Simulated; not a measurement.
How long does CCSD(T) take for CBr2F2?

CBr2F2 (SMILES F[C-](F)[Br+]Br) has 5 atoms, and is taken here as neutral and with spin multiplicity 1. A run at the CCSD(T)/def2-SVP level (106 basis functions) needed 20 s, on 2 threads of an Arm Neoverse V1. Every run below took under a minute.

Neighbour distances: Br–Br 2.52 Å, C–Br 2.08 Å, C–F 1.30 Å. Single points, computed with an electronic-structure code. Each run used 2 threads of an Arm Neoverse V1.

Method   Basis                       Energy (hartree)  Correlation energy (hartree)  HOMO–LUMO gap (eV)  Dipole (D)  Wall time  Notes
PBE0     def2-TZVPD (231 functions)  −5385.28940       –                             3.47                4.48        12 s       also forces
MP2      def2-TZVPP (189 functions)  −5382.76772       −1.21227                      –                   –           7.8 s      21 frozen orbitals
CCSD(T)  def2-SVP (106 functions)    −5381.62830       −1.00929                      –                   –           20 s       21 frozen orbitals

No ratio to PBE0/def2-TZVPD is drawn for MP2/def2-TZVPP or CCSD(T)/def2-SVP, since the runs differ in settings.

Another geometry was used too. Neighbour distances: Br–Br 2.58 Å, C–Br 1.84 Å, C–F 1.32 Å. Single point, run with an electronic-structure code. Settings: def2-SVP (106 functions); no search from other starts. r²SCAN-D4 took 2.7 s on 2 threads of an Arm Neoverse V1. Result: energy −5385.08680 hartree.

The CCSD(T)/def2-SVP run was launched with:
    dft run input.yaml --threads 2 --pin off --max-ram 4350MiB --events-out events.jsonl --progress --plain --runs-dir runs

Times are wall-clock times, each measured once on a host shared with other jobs, which makes it rough. The times of the program are those of a development build of December 2026. Unless noted, its times include a search for a lower state from other starts. The results hold for the settings shown, and need not be converged.
